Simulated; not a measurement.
# CsPdBr3: results and run times by method

The system is a periodic cell of composition CsPdBr3. A run at the r²SCAN level (5 atoms, 4×4×4 k mesh) took 25 s, on 1 thread of an Arm Neoverse V2. Every run below took under a minute.

Cell: 5 atoms, edges of 5.279, 5.280 and 5.281 Å, angles of 90°, 29.43 Å³ per atom. Single points with forces and stress, run with an electronic-structure code. Settings: a 4×4×4 k mesh; no spin polarisation.
- PBE (plane waves to 420 eV with PAW): 12 s on 1 thread of an Arm Neoverse V1; no gap, pressure 1.1 GPa, largest force 0.012 eV/Å
- r²SCAN (plane waves to 500 eV with PAW): 25 s on 1 thread of an Arm Neoverse V2; no gap, pressure 0.1 GPa, largest force 0.013 eV/Å

No ratio is drawn from the two times, since the runs differ in hardware and settings.

The r²SCAN run was launched with `dft run input.yaml --threads 1 --pin off --max-ram 2560MiB --backend cpu --events-out ev --progress --plain --runs-dir out`.

Times are wall-clock times, each measured once on a host shared with other jobs, which makes it rough. The times of the program are those of a development build of December 2026. Results belong to these settings; their convergence is not shown here.
